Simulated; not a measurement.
How long does r²SCAN take for CH3AlCa?

CH3AlCa has 6 atoms, and is taken here as neutral and with spin multiplicity 3, which need not be its ground state. A run at the r²SCAN-D4/def2-SVP level (71 basis functions) needed 3.0 s, on 2 threads of an Intel Xeon at 2.7 GHz.

Neighbour distances include: Ca–Al 2.98 Å, Ca–C 2.40 Å, Al–C 1.90 Å, Al–H 1.58 to 1.63 Å. Single points, run with an electronic-structure code. Settings: unrestricted. Each one ran with 2 threads of an Intel Xeon at 2.7 GHz.

Method     Basis                    Energy (hartree)  Wall time  Notes
r²SCAN-D4  def2-SVP (71 functions)  −959.52333        3.0 s      no search from other starts
HF         STO-3G (30 functions)    −948.00543        0.43 s

No cost ratio is given, since the runs differ in settings.

The r²SCAN-D4/def2-SVP run was launched with:
    dft run input.yaml --threads 2 --pin off --max-ram 4350MiB --events-out events.jsonl --progress --plain --runs-dir runs

Each time is the wall time of a single run on a shared host, where other jobs can slow it. The times of the program are those of a development build of December 2026. Unless noted, its times include a search for a lower state from other starts. The results hold for the settings shown, and need not be converged.
